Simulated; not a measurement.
BSCl2: results and run times by method

BSCl2 has 4 atoms, and is taken here as neutral and with spin multiplicity 2. A geometry optimisation at the MP2/def2-TZVPP level (157 basis functions) needed 38 s, on 8 threads of an Arm Neoverse N1.

Neighbour distances at the start: B–Cl 1.75 Å, B–S 1.78 Å. Geometry optimisations, run with an electronic-structure code. Settings: unrestricted.

Method   Basis                       Energy (hartree)  Correlation energy (hartree)  Dipole (D)  Wall time  Hardware                    Notes
PBE      def2-TZVPP (157 functions)  −1342.97949       –                             0.20        7.2 s      8 threads, Arm Neoverse V2
r²SCAN   def2-TZVPP (157 functions)  −1343.46186       –                             0.31        18 s       8 threads, Arm Neoverse V2
HF       def2-TZVPP (157 functions)  −1341.35060       –                             0.50        13 s       8 threads, Arm Neoverse V2
B3LYP    def2-TZVPP (157 functions)  −1343.60870       –                             0.38        11 s       8 threads, Arm Neoverse V2
PBE0     def2-TZVPP (157 functions)  −1343.08776       –                             0.38        9.7 s      8 threads, Arm Neoverse V2
ωB97X-V  def2-TZVPP (157 functions)  −1343.35519       –                             0.43        43 s       8 threads, Arm Neoverse V2
MP2      def2-TZVPP (157 functions)  −1341.96281       −0.61238                      –           38 s       8 threads, Arm Neoverse N1  16 frozen orbitals
CCSD(T)  cc-pV(T+d)Z                 −1342.06749       −0.69283                      –           15 min     8 threads, Arm Neoverse N1  16 frozen orbitals; no search from other starts

No ratio to PBE/def2-TZVPP is drawn for the higher levels, because of different hardware or settings or possibly different numbers of steps.

The MP2/def2-TZVPP run was launched with:
    dft run input.yaml --threads 8 --pin off --max-ram 12288MiB --backend cpu --events-out ev --progress --plain --runs-dir out

Times are wall-clock times, each measured once on a shared host, where other jobs can slow it. The program was a development build of December 2026, and later builds may differ in speed. Unless noted, its times include a search for a lower state from other starts. Results belong to these settings; their convergence is not shown here.
